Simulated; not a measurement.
BSiPH4O at 11 levels of theory: results, times and hardware

BSiPH4O (SMILES B[SiH]1OP1) has 8 atoms, and is taken here as neutral and with spin multiplicity 1. A run at the CCSD(T)/def2-TZVPP level (202 basis functions) finished in 48 s, on 2 threads of an Arm Neoverse V2.

Neighbour distances include: Si–P 2.19 Å, P–O 1.70 Å, Si–O 1.69 Å, B–Si 1.95 Å. Single points, computed with an electronic-structure code. Each one ran with 2 threads of an Arm Neoverse V2.

Method      Basis                       Energy (hartree)  Correlation energy (hartree)  HOMO–LUMO gap (eV)  Dipole (D)  Wall time  Notes
LDA         def2-TZVPP (202 functions)  −730.10106        –                             2.65                –           1.1 s
revPBE-D4   def2-TZVPP (202 functions)  −733.22689        –                             2.74                –           1.9 s
B97M-V      def2-TZVPP (202 functions)  −733.19149        –                             3.04                –           9.5 s
r²SCAN-D4   def2-TZVPP (202 functions)  −733.25617        –                             3.07                1.12        4.8 s      also forces
HSE06-D4    def2-TZVPP (202 functions)  −732.97633        –                             3.66                –           3.0 s
PBE0-D4     def2-TZVPP (202 functions)  −732.99521        –                             4.41                –           2.6 s
r²SCANh-D4  def2-TZVPP (202 functions)  −733.24542        –                             3.69                –           4.7 s
PBE-QIDH    def2-TZVPP (202 functions)  −732.79809        –                             –                   –           5.5 s      12 frozen orbitals
MP2         def2-QZVPP (374 functions)  −732.25059        −0.64841                      –                   –           16 s       12 frozen orbitals
RPA@PBE     def2-TZVPP (202 functions)  −732.56039        −1.04418                      –                   –           4.5 s      12 frozen orbitals
CCSD(T)     def2-TZVPP (202 functions)  −732.25132        −0.67310                      –                   –           48 s       12 frozen orbitals

On like hardware and at like settings, PBE-QIDH/def2-TZVPP took about 4.8 times as long as LDA/def2-TZVPP, RPA@PBE/def2-TZVPP about 3.9 times and CCSD(T)/def2-TZVPP about 42 times. No ratio to LDA/def2-TZVPP is drawn for r²SCAN-D4/def2-TZVPP or MP2/def2-QZVPP, since the runs differ in settings.

The CCSD(T)/def2-TZVPP run was launched with:
    dft run in.yaml --threads 2 --pin off --events-out ev --progress --plain --max-ram 4352MiB

Each time is the wall time of a single run on a host shared with other jobs, which makes it rough. The times of the program are those of a development build of December 2026. Unless noted, its times include a search for a lower state from other starts. Results belong to these settings; their convergence is not shown here.
